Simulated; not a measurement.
# What PBE and CCSD(T) cost for C4H6BNO2

C4H6BNO2 (SMILES OB(O)c1ccc[nH]1) has 14 atoms, and is taken here as neutral and with spin multiplicity 1. A run at the CCSD(T)/def2-TZVPP level (332 basis functions) took 13 s, on one NVIDIA H100 GPU and 2 threads of an AMD EPYC 7R13 (Zen 3). Every run below took under a minute.

Neighbour distances include: B–O 1.37 Å, C–N 1.35 to 1.37 Å, C–C 1.38 to 1.41 Å, B–C 1.54 Å. Single points, run with an electronic-structure code. Hardware for each run: one NVIDIA H100 GPU and 2 threads of an AMD EPYC 7R13 (Zen 3).

| Method | Basis | Energy (hartree) | Correlation energy (hartree) | HOMO–LUMO gap (eV) | Dipole (D) | Wall time | Notes |
| --- | --- | --- | --- | --- | --- | --- | --- |
| PBE-D4 | def2-TZVPP (332 functions) | −385.91663 | – | 4.41 | 0.44 | 4.5 s | also forces |
| r²SCAN-D4 | def2-TZVPP (332 functions) | −386.16172 | – | 4.75 | 0.43 | 3.4 s | also forces |
| PBE0-D4 | def2-TZVPP (332 functions) | −385.93566 | – | 6.29 | – | 2.4 s |  |
| ωB97M-V | def2-TZVPP (332 functions) | −386.23650 | – | 10.40 | 0.42 | 4.0 s | also forces |
| ωB97X-V | def2-TZVPP (332 functions) | −386.24616 | – | 10.58 | – | 3.7 s |  |
| B2PLYP | def2-TZVPP (332 functions) | −386.06885 | – | – | – | 3.4 s | 8 frozen orbitals |
| MP2 | def2-QZVPP (636 functions) | −385.62834 | −1.50877 | – | – | 6.5 s | 8 frozen orbitals |
| CCSD(T) | def2-TZVPP (332 functions) | −385.59454 | −1.49228 | – | – | 13 s | 8 frozen orbitals |

No ratio to PBE-D4/def2-TZVPP is drawn for the higher levels, because of different settings or a GPU on a shared host.

The CCSD(T)/def2-TZVPP run was launched with `dft run in.yaml --threads 2 --pin off --events-out ev --progress --plain --max-ram 22528MiB --backend cuda --devices 0, --max-vram 18GiB`.

Each time is the wall time of a single run on a shared host, where other jobs can slow it. Other jobs may have used the GPU too. The times of the program are those of a development build of December 2026. Unless noted, its times include a search for a lower state from other starts. Results belong to these settings; their convergence is not shown here.
